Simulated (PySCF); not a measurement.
# The cost of calculations on PbBr3

PbBr3 has 4 atoms, and is taken here with a charge of +1 and with spin multiplicity 1. A run at the B3LYP level (122 basis functions) finished in 6.1 s in PySCF, on 2 threads of an Arm Neoverse V2, building on an earlier run. Every run below took under a minute.

Neighbour distances: Pb–Br 2.51 Å. Single points with forces, computed with PySCF 2.14.0. Settings: Pb def2-SVP with ECP60, Br def2-SVP (122 functions); density fitting; started from an earlier run. Hardware for each run: 2 threads of an Arm Neoverse V2.

| Method | Energy (hartree) | HOMO–LUMO gap (eV) | Wall time |
| --- | --- | --- | --- |
| PBE | −7913.06720 | 1.60 | 5.1 s |
| TPSS | −7913.87390 | 1.73 | 6.9 s |
| B3LYP | −7914.33191 | 3.07 | 6.1 s |
| ωB97X | −7914.29135 | 7.72 | 10 s |

No ratio to PBE is drawn for TPSS, B3LYP or ωB97X, because of a start from an earlier run.

The B3LYP run was launched with `OMP_NUM_THREADS=2 python run.py`.

Each time is the wall time of a single run on a shared host, where other jobs can slow it. Results belong to these settings; their convergence is not shown here.
